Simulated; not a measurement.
# C2H6BBe: results and run times by method

C2H6BBe has 10 atoms, and is taken here as neutral and with spin multiplicity 2. A run at the r²SCAN-D4/def2-SVP level (81 basis functions) took 4.2 s, on 1 thread of an Arm Neoverse V1.

Neighbour distances include: B–C 1.45 to 1.58 Å, Be–C 1.90 Å, Be–B 1.81 Å, C–H 1.08 to 1.09 Å. Single points, computed with an electronic-structure code. Settings: unrestricted. Hardware for each run: 1 thread of an Arm Neoverse V1.

| Method | Basis | Energy (hartree) | Wall time | Notes |
| --- | --- | --- | --- | --- |
| r²SCAN-D4 | def2-SVP (81 functions) | −119.16637 | 4.2 s | no search from other starts |
| HF | STO-3G (26 functions) | −117.01601 | 0.24 s |  |

No ratio is drawn from the two times, since the runs differ in settings.

The r²SCAN-D4/def2-SVP run was launched with `dft run input.yaml --threads 1 --pin off --max-ram 2610MiB --events-out events.jsonl --progress --plain --runs-dir runs`.

Each time is the wall time of a single run on a shared host, where other jobs can slow it. The times of the program are those of a development build of December 2026. Unless noted, its times include a search for a lower state from other starts. Results belong to these settings; their convergence is not shown here.
